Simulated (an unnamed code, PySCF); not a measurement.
# What BLYP and CCSD(T) cost for C3H5N

C3H5N (SMILES C=CC=N) has 9 atoms, and is taken here as neutral and with spin multiplicity 1. A run at the CCSD(T)/def2-TZVPP level (194 basis functions) finished in 67 s in the unnamed code, on 2 threads of an Arm Neoverse V1.

Neighbour distances: C–N 1.27 Å, C–C 1.33 to 1.47 Å, N–H 1.02 Å, C–H 1.08 to 1.09 Å. Single points, computed with the unnamed code. Hardware for each run: 2 threads of an Arm Neoverse V1.

| Method | Basis | Energy (hartree) | Correlation energy (hartree) | HOMO–LUMO gap (eV) | Dipole (D) | Wall time | Notes |
| --- | --- | --- | --- | --- | --- | --- | --- |
| BLYP-D4 | def2-TZVPP (194 functions) | −172.04381 | – | 3.75 | – | 2.2 s |  |
| revPBE-D4 | def2-TZVPP (194 functions) | −172.06912 | – | 3.75 | – | 2.4 s |  |
| B97M-V | def2-TZVPP (194 functions) | −172.09163 | – | 4.48 | – | 8.5 s |  |
| r²SCAN-D4 | def2-TZVPP (194 functions) | −171.99284 | – | 4.19 | 2.48 | 5.0 s | also forces |
| HSE06-D4 | def2-TZVPP (194 functions) | −171.88004 | – | 5.44 | – | 3.3 s |  |
| PBE0-D4 | def2-TZVPP (194 functions) | −171.89012 | – | 6.24 | – | 3.0 s |  |
| ωB97X-V | def2-TZVPP (194 functions) | −172.04133 | – | 10.93 | – | 8.5 s |  |
| PBE-QIDH | def2-TZVPP (194 functions) | −171.85590 | – | – | – | 5.5 s | 4 frozen orbitals |
| MP2 | def2-QZVPP (378 functions) | −171.72138 | −0.72853 | – | – | 28 s | 4 frozen orbitals |
| RPA@PBE | def2-TZVPP (194 functions) | −172.06099 | −1.11462 | – | – | 4.9 s | 4 frozen orbitals |
| CCSD(T) | def2-TZVPP (194 functions) | −171.73173 | −0.74659 | – | – | 67 s | 4 frozen orbitals |

With matching settings and hardware, PBE-QIDH/def2-TZVPP took about 2.6 times as long as BLYP-D4/def2-TZVPP, RPA@PBE/def2-TZVPP about 2.2 times and CCSD(T)/def2-TZVPP about 31 times. No ratio to BLYP-D4/def2-TZVPP is drawn for r²SCAN-D4/def2-TZVPP or MP2/def2-QZVPP, since the runs differ in settings.

Another geometry was used too. Neighbour distances: C–N 1.27 Å, C–C 1.34 to 1.48 Å, N–H 1.03 Å, C–H 1.09 to 1.10 Å. NMR calculations, run with PySCF 2.14.0 (with in-house routines). Settings: pcSseg-1 (93 functions); density fitting. Hardware for each run: 1 thread of an Arm Neoverse V1.

| Method | Mean C shielding (ppm) | Mean H shielding (ppm) | HOMO–LUMO gap (eV) |
| --- | --- | --- | --- |
| B97-D | 39.5 | 24.24 | 3.75 |
| B3LYP | 32.9 | 24.17 | 5.70 |

The CCSD(T)/def2-TZVPP run was launched with `dft run in.yaml --threads 2 --pin off --events-out ev --progress --plain --max-ram 4352MiB`.

Times are wall-clock times, each measured once on a shared host, where other jobs can slow it. The unnamed code was a development build of December 2026, and later builds may differ in speed. Unless noted, its times include a search for a lower state from other starts. The results hold for the settings shown, and need not be converged.
